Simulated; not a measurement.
# Timings for C2H3AlFO: PBE, MP2 and more

C2H3AlFO has 8 atoms, and is taken here as neutral and with spin multiplicity 2. A run at the MP2/def2-SVP level (89 basis functions) took 1.4 s, on 1 thread of an AMD EPYC 9R45 (Zen 5).

Neighbour distances include: Al–F 1.66 Å, Al–O 1.71 Å, C–O 1.34 Å, C–C 1.33 Å. Single points, computed with an electronic-structure code. Settings: def2-SVP (89 functions); unrestricted. Each one ran with 1 thread of an AMD EPYC 9R45 (Zen 5).

| Method | Energy (hartree) | Correlation energy (hartree) | Wall time | Notes |
| --- | --- | --- | --- | --- |
| PBE | −494.88043 | – | 1.8 s |  |
| r²SCAN | −495.14190 | – | 3.6 s |  |
| HF | −493.49579 | – | 1.8 s |  |
| B3LYP | −495.31549 | – | 2.1 s |  |
| PBE0-D4 | −494.91380 | – | 2.2 s |  |
| ωB97M-V | −495.19121 | – | 7.8 s |  |
| MP2 | −494.16798 | −0.67219 | 1.4 s | 9 frozen orbitals |

No ratio to PBE is drawn for the higher levels, because of searches for a lower state.

The MP2 run was launched with `dft run run.yaml --threads 1 --pin off --max-ram 3480MiB --events-out events.jsonl --progress --plain --runs-dir runs`.

Each time is the wall time of a single run on a host shared with other jobs, which makes it rough. The program was a development build of December 2026, and later builds may differ in speed. Unless noted, its times include a search for a lower state from other starts. Results belong to these settings; their convergence is not shown here.
